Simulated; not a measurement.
# How long does r²SCAN take for Si2H4OF?

Si2H4OF has 8 atoms, and is taken here as neutral and with spin multiplicity 2. A run at the r²SCAN-D4/def2-SVP level (84 basis functions) finished in 2.1 s, on 1 thread of an Intel Xeon 6975P-C (Granite Rapids). Every run below took under ten seconds.

Neighbour distances: Si–Si 2.26 Å, Si–F 1.63 Å, Si–O 1.51 Å, Si–H 1.46 Å. No bond of normal length joins Si2H2OF, H and H, which come within 0.80 Å. Single points, run with an electronic-structure code. Settings: unrestricted. Each one ran with 1 thread of an Intel Xeon 6975P-C (Granite Rapids).

| Method | Basis | Energy (hartree) | Wall time | Notes |
| --- | --- | --- | --- | --- |
| r²SCAN-D4 | def2-SVP (84 functions) | −755.95349 | 2.1 s | no search from other starts |
| HF | STO-3G (32 functions) | −745.27151 | 0.60 s |  |

No ratio is drawn from the two times, since the runs differ in settings. ⟨S²⟩ of the unrestricted determinant reaches 1.24, against 0.75 for a pure spin state.

The r²SCAN-D4/def2-SVP run was launched with `dft run input.yaml --threads 1 --pin off --max-ram 2610MiB --events-out events.jsonl --progress --plain --runs-dir runs`.

Each time is the wall time of a single run on a host shared with other jobs, which makes it rough. The program was a development build of December 2026, and later builds may differ in speed. Unless noted, its times include a search for a lower state from other starts. Results belong to these settings; their convergence is not shown here.
